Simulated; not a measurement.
# What HF and r²SCAN cost for C6H8NP

C6H8NP (SMILES Cc1cpcnc1C) has 16 atoms, and is taken here as neutral and with spin multiplicity 1. A run at the r²SCAN-D4/def2-SVP level (156 basis functions) needed 2.4 s, on 4 threads of an Arm Neoverse V2.

Neighbour distances: C–P 1.74 Å, C–N 1.31 to 1.32 Å, C–C 1.38 to 1.50 Å, C–H 1.08 to 1.09 Å. Single points, run with an electronic-structure code. Each one ran with 4 threads of an Arm Neoverse V2.

| Method | Basis | Energy (hartree) | Wall time | Notes |
| --- | --- | --- | --- | --- |
| r²SCAN-D4 | def2-SVP (156 functions) | −629.03634 | 2.4 s | no search from other starts |
| HF | STO-3G (52 functions) | −619.71715 | 0.22 s |  |

No ratio is drawn from the two times, since the runs differ in settings.

The r²SCAN-D4/def2-SVP run was launched with `dft run input.yaml --threads 4 --pin off --max-ram 7830MiB --events-out events.jsonl --progress --plain --runs-dir runs`.

Times are wall-clock times, each measured once on a shared host, where other jobs can slow it. The times of the program are those of a development build of December 2026. Unless noted, its times include a search for a lower state from other starts. The results hold for the settings shown, and need not be converged.
